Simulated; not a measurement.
# The cost of calculations on C5H5ClN2

C5H5ClN2 (SMILES Nc1ccc(Cl)nc1) has 13 atoms, and is taken here as neutral and with spin multiplicity 1. A run at the CCSD(T)/def2-SVP level (141 basis functions) took 58 s, on 2 threads of an Arm Neoverse V1. Every run below took under a minute.

Neighbour distances include: C–Cl 1.75 Å, C–N 1.32 to 1.38 Å, C–C 1.39 to 1.41 Å, N–H 1.01 Å. Single points, run with an electronic-structure code. Hardware for each run: 2 threads of an Arm Neoverse V1.
- MP2 (def2-TZVPP, 329 functions; 12 frozen orbitals): 19 s; energy −762.14475 hartree, correlation energy −1.38041 hartree
- CCSD(T) (def2-SVP, 141 functions; 12 frozen orbitals): 58 s; energy −761.46700 hartree, correlation energy −1.19878 hartree

No ratio is drawn from the two times, since the runs differ in settings.

Another geometry was used too. Neighbour distances include: C–Cl 1.72 Å, C–N 1.32 to 1.37 Å, C–C 1.38 to 1.40 Å, N–H 1.01 Å. Single point, run with an electronic-structure code. Settings: def2-SVP (141 functions); no search from other starts. r²SCAN-D4 took 4.2 s on 2 threads of an Arm Neoverse V1. Result: energy −762.68145 hartree, HOMO–LUMO gap 3.76 eV.

The CCSD(T)/def2-SVP run was launched with `dft run input.yaml --threads 2 --pin off --max-ram 5220MiB --events-out events.jsonl --progress --plain --runs-dir runs`.

Times are wall-clock times, each measured once on a host shared with other jobs, which makes it rough. The times of the program are those of a development build of December 2026. Unless noted, its times include a search for a lower state from other starts. The results hold for the settings shown, and need not be converged.
